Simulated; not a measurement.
# What PBE and PBE0 cost for Ta2H4O7

Ta2H4O7 has 13 atoms, and is taken here with a charge of −1 and with spin multiplicity 2. A run at the PBE0-D4/def2-TZVPD level (402 basis functions) finished in 1.7 min, on 4 threads of an Arm Neoverse V1. Every run below took under five minutes.

Neighbour distances: Ta–Ta 3.82 Å, Ta–O 1.74 to 1.94 Å, O–H 0.97 Å. Single points, computed with an electronic-structure code. Settings: def2-TZVPD (402 functions); unrestricted; no search from other starts; core potential. Each one ran with 4 threads of an Arm Neoverse V1.
- PBE-D4 (started from an earlier run): 24 s; energy −643.33923 hartree
- LC-ωPBE (started from an earlier run): 95 s; energy −643.46736 hartree
- PBE0-D4: 1.7 min; energy −643.19402 hartree

No ratio to PBE-D4 is drawn for LC-ωPBE or PBE0-D4, because of different settings or a start from an earlier run. The highest filled level lies above zero in at least one run, where the extra charge is then held only by the finite basis.

The PBE0-D4 run was launched with `dft run in.yaml --threads 4 --pin off --events-out ev --progress --plain --max-ram 8704MiB`.

Each time is the wall time of a single run on a shared host, where other jobs can slow it. The times of the program are those of a development build of December 2026. The results hold for the settings shown, and need not be converged.
